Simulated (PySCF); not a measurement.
# How long does PBE0 take for C4H3F5O?

C4H3F5O (SMILES FC=C(F)COC(F)(F)F) has 13 atoms, and is taken here as neutral and with spin multiplicity 1. An NMR calculation at the PBE0/pcSseg-1 level (185 basis functions) took 32 s in PySCF, on 1 thread of an Arm Neoverse V1. Every run below took under a minute.

Neighbour distances: C–F 1.32 to 1.34 Å, C–O 1.33 to 1.43 Å, C–C 1.32 to 1.51 Å, C–H 1.08 to 1.10 Å. NMR calculations, run with PySCF 2.14.0 (with in-house routines). Settings: density fitting. Each run used 1 thread of an Arm Neoverse V1.

| Method | Basis | Mean C shielding (ppm) | Mean H shielding (ppm) | HOMO–LUMO gap (eV) | Wall time | Notes |
| --- | --- | --- | --- | --- | --- | --- |
| OPBE | 6-311G** (198 functions) | 73.5 | 26.53 | 5.43 | 38 s |  |
| HSE06 | cc-pVDZ (155 functions) | 80.8 | 26.48 | 6.93 | 38 s |  |
| PBE0 | pcSseg-1 (185 functions) | 63.0 | 26.15 | 7.70 | 32 s | also field gradients and fields on a grid |

No ratio to OPBE/6-311G** is drawn for HSE06/cc-pVDZ or PBE0/pcSseg-1, since the runs differ in settings.

Times are wall-clock times, each measured once on a host shared with other jobs, which makes it rough. The results hold for the settings shown, and need not be converged.
